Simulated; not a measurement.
# The cost of calculations on Cu2F2

Cu2F2 has 4 atoms, and is taken here as neutral and with spin multiplicity 5, which need not be its ground state. A run at the RPA@PBE/def2-TZVP level (152 basis functions) needed 4.4 s, on 4 threads of an Arm Neoverse V2, building on an earlier run. Every run below took under a minute.

Neighbour distances: Cu–Cu 2.99 Å, Cu–F 1.95 Å. Single points, computed with an electronic-structure code. Settings: unrestricted; no search from other starts. Each run used 4 threads of an Arm Neoverse V2.

| Method | Basis | Energy (hartree) | Correlation energy (hartree) | Wall time | Notes |
| --- | --- | --- | --- | --- | --- |
| PBE-D4 | def2-TZVP (152 functions) | −3480.04501 | – | 2.4 s | started from an earlier run |
| revPBE-D4 | def2-TZVP (152 functions) | −3480.45554 | – | 2.6 s | started from an earlier run |
| r²SCAN-D4 | def2-TZVP (152 functions) | −3480.63142 | – | 6.0 s | started from an earlier run |
| HF | 6-31G (72 functions) | −3476.28271 | – | 0.85 s |  |
| CAM-B3LYP-D4 | def2-TZVP (152 functions) | −3480.89376 | – | 6.0 s | started from an earlier run |
| PBE0-D4 | def2-TZVP (152 functions) | −3480.05156 | – | 5.5 s | started from an earlier run |
| r²SCAN0-D4 | def2-TZVP (152 functions) | −3480.51428 | – | 10 s | started from an earlier run |
| RPA@PBE | def2-TZVP (152 functions) | −3478.42643 | −1.74886 | 4.4 s | 20 frozen orbitals; started from an earlier run |

No ratio to PBE-D4/def2-TZVP is drawn for the higher levels, because of a start from an earlier run.

The RPA@PBE/def2-TZVP run was launched with `dft run in.yaml --threads 4 --pin off --events-out ev --progress --plain --max-ram 3916MiB`.

Each time is the wall time of a single run on a shared host, where other jobs can slow it. The program was a development build of December 2026, and later builds may differ in speed. The results hold for the settings shown, and need not be converged.
